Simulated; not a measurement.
# What HF and r²SCAN cost for GeSbH3F

GeSbH3F has 6 atoms, and is taken here with a charge of +1 and with spin multiplicity 1. A run at the r²SCAN-D4/def2-SVP level (87 basis functions) finished in 4.2 s, on 1 thread of an Intel Xeon at 2.5 GHz (Skylake/Cascade Lake). Every run below took under ten seconds.

Neighbour distances: Ge–Sb 2.70 Å, Ge–F 1.75 Å, Sb–H 1.71 Å, Ge–H 1.52 Å. Single points, run with an electronic-structure code. Hardware for each run: 1 thread of an Intel Xeon at 2.5 GHz (Skylake/Cascade Lake).

| Method | Basis | Energy (hartree) | HOMO–LUMO gap (eV) | Wall time | Notes |
| --- | --- | --- | --- | --- | --- |
| r²SCAN-D4 | def2-SVP (87 functions) | −2418.29350 | 1.12 | 4.2 s | no search from other starts; core potential |
| HF | STO-3G (53 functions) | −8402.69457 | – | 1.8 s |  |

No ratio is drawn from the two times, since the runs differ in settings.

The r²SCAN-D4/def2-SVP run was launched with `dft run input.yaml --threads 1 --pin off --max-ram 2610MiB --events-out events.jsonl --progress --plain --runs-dir runs`.

Times are wall-clock times, each measured once on a shared host, where other jobs can slow it. The program was a development build of December 2026, and later builds may differ in speed. Unless noted, its times include a search for a lower state from other starts. The results hold for the settings shown, and need not be converged.
